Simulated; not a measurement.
# C6H2MoO6: results and run times by method

C6H2MoO6 has 15 atoms, and is taken here with a charge of +1 and with spin multiplicity 2. A run at the PBE0-D4/def2-TZVP level (424 basis functions) finished in 2.8 min, on 4 threads of an Intel Xeon at 2.5 GHz. Every run below took under five minutes.

Neighbour distances: Mo–C 2.05 to 2.09 Å, C–O 1.15 to 1.32 Å, O–H 0.97 Å, C–H 1.11 Å. Single points, run with an electronic-structure code. Settings: def2-TZVP (424 functions); unrestricted; no search from other starts; core potential. Each one ran with 4 threads of an Intel Xeon at 2.5 GHz.

| Method | Energy (hartree) | Wall time | Notes |
| --- | --- | --- | --- |
| PBE-D4 | −748.81668 | 31 s | started from an earlier run |
| r²SCAN-D4 | −749.18981 | 64 s | started from an earlier run |
| PBE0-D4 | −748.72370 | 2.8 min |  |

No ratio to PBE-D4 is drawn for r²SCAN-D4 or PBE0-D4, because of different settings or a start from an earlier run.

The PBE0-D4 run was launched with `dft run in.yaml --threads 4 --pin off --events-out ev --progress --plain --max-ram 9574MiB`.

Times are wall-clock times, each measured once on a shared host, where other jobs can slow it. The program was a development build of December 2026, and later builds may differ in speed. The results hold for the settings shown, and need not be converged.
